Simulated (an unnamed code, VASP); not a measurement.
# How long does r²SCAN take for MgI2?

The system is a crystal of composition MgI2. A relaxation of cell and atoms at the r²SCAN+rVV10 level (6 atoms, 4×4×6 k mesh) needed 56 min in VASP, with 1 MPI rank on an AMD EPYC (Zen 5).

Starting cell: 6 atoms, space group Pnnm, edges of 6.668, 7.124 and 4.213 Å, angles of 90°, 33.36 Å³ per atom. Relaxation of cell and atoms, computed with VASP 6.6.1. Settings: plane waves to 660 eV with PAW (I, Mg); a 4×4×6 k mesh; no spin polarisation. r²SCAN+rVV10 took 56 min with 1 MPI rank on an AMD EPYC (Zen 5). Result: relaxed volume 33.75 Å³/atom, gap 3.31 eV.

The time of r²SCAN+rVV10 includes a first relaxation with PBE, which took 19 min.

Starting cell: 6 atoms, space group Pnnm, edges of 6.834, 6.967 and 4.550 Å, angles of 90°, 36.11 Å³ per atom. Relaxation of cell and atoms, computed with the unnamed code. Settings: plane waves to 420 eV with PAW; a 4×4×6 k mesh; no spin polarisation; PBEsol. Result: relaxed volume 33.36 Å³/atom, gap 2.56 eV.

Each step of the r²SCAN+rVV10 run was launched with `mpirun -np 1 vasp_std > vasp.out`.

Each time is the wall time of a single run on a host shared with other jobs, which makes it rough. The unnamed code was a development build of December 2026. Gaps are read on the k mesh, which can miss the band edges. The results hold for the settings shown, and need not be converged.
